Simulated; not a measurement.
The cost of calculations on BPH

BPH (SMILES [B][PH-]) has 3 atoms, and is taken here with a charge of −1 and with spin multiplicity 3, which need not be its ground state. A run at the CCSD(T)/def2-TZVPPD level (102 basis functions) needed 34 s, on 1 thread of an Intel Xeon at 2.5 GHz (Skylake/Cascade Lake). Every run below took under a minute.

Neighbour distances: B–P 1.72 Å, P–H 1.49 Å. Single points, computed with an electronic-structure code. Settings: unrestricted. Hardware for each run: 1 thread of an Intel Xeon at 2.5 GHz (Skylake/Cascade Lake).

Method     Basis                     Energy (hartree)  Wall time  Notes
r²SCAN-D4  def2-SVPD (52 functions)  −366.52286        2.4 s      no search from other starts
HF         STO-3G (15 functions)     −361.50411        0.19 s

No cost ratio is given, since the runs differ in settings. ⟨S²⟩ of the unrestricted determinant reaches 2.31, against 2.00 for a pure spin state.

Another geometry was used too. Neighbour distances: B–P 1.79 Å, P–H 1.47 Å. Single point, computed with an electronic-structure code. Settings: def2-TZVPPD (102 functions); unrestricted. CCSD(T) (6 frozen orbitals) took 34 s on 1 thread of an Intel Xeon at 2.5 GHz (Skylake/Cascade Lake). Result: energy −366.17448 hartree, correlation energy −0.26059 hartree.

⟨S²⟩ of the unrestricted determinant reaches 2.20, against 2.00 for a pure spin state. The T1 diagnostic reaches 0.049, so coupled cluster is less dependable here than usual. A busy host probably lengthened the run of CCSD(T).

The CCSD(T)/def2-TZVPPD run was launched with:
    dft run input.yaml --threads 1 --pin off --max-ram 2610MiB --events-out events.jsonl --progress --plain --runs-dir runs

Times are wall-clock times, each measured once on a host shared with other jobs, which makes it rough. The program was a development build of December 2026, and later builds may differ in speed. Unless noted, its times include a search for a lower state from other starts. Results belong to these settings; their convergence is not shown here.
